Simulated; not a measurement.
The cost of calculations on Al2Sn2H6

Al2Sn2H6 has 10 atoms, and is taken here as neutral and with spin multiplicity 1. A run at the r²SCAN-D4/def2-SVP level (118 basis functions) finished in 3.6 s, on 2 threads of an Arm Neoverse V1. Every run below took under ten seconds.

Neighbour distances include: Sn–Sn 2.95 Å, Al–Sn 2.61 Å, Al–Al 2.75 Å, Sn–H 1.79 Å. Single points, run with an electronic-structure code. Each run used 2 threads of an Arm Neoverse V1.

Method     Basis                     Energy (hartree)  Wall time  Notes
r²SCAN-D4  def2-SVP (118 functions)  −916.97645        3.6 s      no search from other starts; core potential
HF         STO-3G (78 functions)     −12407.97587      1.8 s

No cost ratio is given, since the runs differ in settings.

The r²SCAN-D4/def2-SVP run was launched with:
    dft run input.yaml --threads 2 --pin off --max-ram 4350MiB --events-out events.jsonl --progress --plain --runs-dir runs

Each time is the wall time of a single run on a host shared with other jobs, which makes it rough. The times of the program are those of a development build of December 2026. Unless noted, its times include a search for a lower state from other starts. The results hold for the settings shown, and need not be converged.
